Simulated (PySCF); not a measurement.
# How long does PBE0 take for C4H10FGeN?

C4H10FGeN (SMILES FC1CC[N]([GeH3])C1) has 17 atoms, and is taken here as neutral and with spin multiplicity 1. An NMR calculation at the PBE0/pcSseg-1 level (193 basis functions) finished in 26 s in PySCF, on 1 thread of an Arm Neoverse V2. Every run below took under five minutes.

Neighbour distances include: Ge–N 1.83 Å, C–F 1.38 Å, C–N 1.45 Å, C–C 1.53 to 1.54 Å. NMR calculations with field gradients, run with PySCF 2.14.0 (with in-house routines). Settings: density fitting. Each one ran with 1 thread of an Arm Neoverse V2.

| Method | Basis | Mean C shielding (ppm) | Mean H shielding (ppm) | HOMO–LUMO gap (eV) | Wall time | Notes |
| --- | --- | --- | --- | --- | --- | --- |
| LDA | ANO-RCC-VDZP (161 functions) | 122.5 | 27.68 | 4.43 | 94 s | also a triplet excitation |
| PBE0 | pcSseg-1 (193 functions) | 123.7 | 28.19 | 7.01 | 26 s |  |

No cost ratio is given, since the runs differ in settings.

Each time is the wall time of a single run on a shared host, where other jobs can slow it. The results hold for the settings shown, and need not be converged.
